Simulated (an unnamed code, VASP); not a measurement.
# RbPbF5 at 2 levels of theory: results, times and hardware

The system is a crystal of composition RbPbF5. A relaxation of cell and atoms at the r²SCAN+rVV10 level (7 atoms, 6×6×4 k mesh) needed 41 s in the unnamed code, on 4 threads of an Arm Neoverse V1.

Starting cell: 7 atoms, space group P4/mmm, edges of 3.792, 3.792 and 6.869 Å, angles of 90°, 14.11 Å³ per atom. Relaxation of cell and atoms, computed with the unnamed code. Further output: fields on a grid. Settings: plane waves to 500 eV with PAW; a 6×6×4 k mesh; no spin polarisation. r²SCAN+rVV10 took 41 s on 4 threads of an Arm Neoverse V1. Result: relaxed volume 13.62 Å³/atom, no gap.

The cell is the same as at the start above. Single point with forces and stress, computed with VASP 6.6.1. Settings: plane waves to 600 eV with PAW (F, Pb_d, Rb_sv); a 6×6×4 k mesh; no spin polarisation; PBEsol with 1 MPI rank on an Intel Xeon. Result: no gap, pressure −0.1 GPa, largest force 0.009 eV/Å.

The r²SCAN+rVV10 run was launched with `dft run input.yaml --threads 4 --pin off --max-ram 4608MiB --backend cpu --events-out ev --progress --plain --runs-dir out`.

Each time is the wall time of a single run on a host shared with other jobs, which makes it rough. The times of the unnamed code are those of a development build of December 2026. The results hold for the settings shown, and need not be converged.
